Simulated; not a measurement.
Timings for Si3NH8F: PBE, CCSD(T) and more

Si3NH8F (SMILES N[SiH2][SiH](F)[SiH3]) has 13 atoms, and is taken here as neutral and with spin multiplicity 1. A run at the CCSD(T)/def2-TZVPP level (300 basis functions) took 5.9 min, on 4 threads of an Arm Neoverse V1.

Neighbour distances include: Si–Si 2.35 to 2.36 Å, Si–F 1.62 Å, Si–N 1.73 Å, Si–H 1.49 Å. Single points, run with an electronic-structure code. Each run used 4 threads of an Arm Neoverse V1.

Method     Basis                       Energy (hartree)  Correlation energy (hartree)  HOMO–LUMO gap (eV)  Dipole (D)  Wall time  Notes
PBE-D4     def2-TZVPP (300 functions)  −1027.44627       –                             4.01                1.41        3.8 s      also forces
r²SCAN-D4  def2-TZVPP (300 functions)  −1027.91002       –                             4.51                1.37        8.0 s      also forces
PBE0-D4    def2-TZVPP (300 functions)  −1027.53998       –                             6.03                –           5.5 s
ωB97M-V    def2-TZVPP (300 functions)  −1027.93123       –                             9.81                1.29        18 s       also forces
ωB97X-V    def2-TZVPP (300 functions)  −1027.87373       –                             10.30               –           13 s
B2PLYP     def2-TZVPP (300 functions)  −1027.59612       –                             –                   –           9.5 s      17 frozen orbitals
MP2        def2-QZVPP (564 functions)  −1026.46957       −0.90452                      –                   –           33 s       17 frozen orbitals
CCSD(T)    def2-TZVPP (300 functions)  −1026.46036       −0.93039                      –                   –           5.9 min    17 frozen orbitals

At the same numerical settings on the same kind of machine, r²SCAN-D4/def2-TZVPP took about 2.1 times as long as PBE-D4/def2-TZVPP, and ωB97M-V/def2-TZVPP about 4.8 times. No ratio to PBE-D4/def2-TZVPP is drawn for the other higher levels, since the runs differ in settings.

The CCSD(T)/def2-TZVPP run was launched with:
    dft run in.yaml --threads 4 --pin off --events-out ev --progress --plain --max-ram 10444MiB

Times are wall-clock times, each measured once on a shared host, where other jobs can slow it. The times of the program are those of a development build of December 2026. Unless noted, its times include a search for a lower state from other starts. Results belong to these settings; their convergence is not shown here.
